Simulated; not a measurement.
The cost of calculations on Pd2Ge

The system is a crystal of composition Pd2Ge. A run at the r²SCAN level (3 atoms, 12×12×12 k mesh) finished in 12 s, on 1 thread of an Intel Xeon 6975P-C (Granite Rapids).

Cell: 3 atoms, space group I4/mmm, edges of 4.127 Å, angles of 118.7°, 118.7° and 92.3°, 16.89 Å³ per atom. Single points with forces, stress, bands on a path, DOS, Bader charges, populations and fields on a grid, run with an electronic-structure code. Settings: plane waves to 420 eV with PAW; a 16×16×16 k mesh; no spin polarisation. Each one ran with 1 thread of an Intel Xeon at 2.5 GHz (Skylake/Cascade Lake).

Method  Gap (eV)  Pressure (GPa)  Wall time
PBE     none      0.0             2.9 min
PBEsol  none      −6.6            3.1 min

Another cell: 3 atoms, space group I4/mmm, edges of 4.228 Å, angles of 123.1°, 123.1° and 84.7°, 16.91 Å³ per atom. Single point with forces and stress, computed with an electronic-structure code. Settings: plane waves to 500 eV with PAW; a 12×12×12 k mesh; no spin polarisation. r²SCAN took 12 s on 1 thread of an Intel Xeon 6975P-C (Granite Rapids). Result: no gap, pressure −3.9 GPa.

The r²SCAN run was launched with:
    dft run input.yaml --threads 1 --pin off --max-ram 2560MiB --backend cpu --events-out ev --progress --plain --runs-dir out

Times are wall-clock times, each measured once on a shared host, where other jobs can slow it. The program was a development build of December 2026, and later builds may differ in speed. The results hold for the settings shown, and need not be converged.
